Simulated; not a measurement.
# C5H4 at 6 levels of theory: results, times and hardware

C5H4 (SMILES C#CCC#C) has 9 atoms, and is taken here as neutral and with spin multiplicity 1. A geometry optimisation at the B2PLYP/def2-TZVPP level (211 basis functions) took 3.2 min, on 4 threads of an Intel Xeon at 2.5 GHz (Skylake/Cascade Lake).

Neighbour distances at the start: C–C 1.22 to 1.47 Å, C–H 1.08 to 1.11 Å. Geometry optimisations, computed with an electronic-structure code.
- PBE-D4 (def2-SVP, 90 functions): 8.1 s on 4 threads of an Intel Xeon at 2.5 GHz (Skylake/Cascade Lake); energy −192.39302 hartree, dipole 0.55 D
- r²SCAN-D4 (def2-TZVPP, 211 functions): 23 s on 4 threads of an Arm Neoverse V2; energy −192.73757 hartree, dipole 0.57 D
- HF (6-31G*, 83 functions): 13 s on 4 threads of an Intel Xeon at 2.5 GHz (Skylake/Cascade Lake); energy −191.52793 hartree, dipole 0.45 D
- B3LYP-D4 (def2-TZVPP, 211 functions): 20 s on 4 threads of an Arm Neoverse V2; energy −192.87766 hartree, dipole 0.55 D
- PBE0-D4 (def2-TZVPP, 211 functions): 22 s on 4 threads of an Arm Neoverse V1; energy −192.61988 hartree, dipole 0.55 D
- B2PLYP (def2-TZVPP, 211 functions; 5 frozen orbitals): 3.2 min on 4 threads of an Intel Xeon at 2.5 GHz (Skylake/Cascade Lake); energy −192.69309 hartree

No ratio to PBE-D4/def2-SVP is drawn for the higher levels, since the runs differ in hardware or settings.

The B2PLYP/def2-TZVPP run was launched with `dft run input.yaml --threads 4 --pin off --max-ram 10240MiB --backend cpu --events-out ev --progress --plain --runs-dir out`.

Each time is the wall time of a single run on a host shared with other jobs, which makes it rough. The program was a development build of December 2026, and later builds may differ in speed. Unless noted, its times include a search for a lower state from other starts. The results hold for the settings shown, and need not be converged.
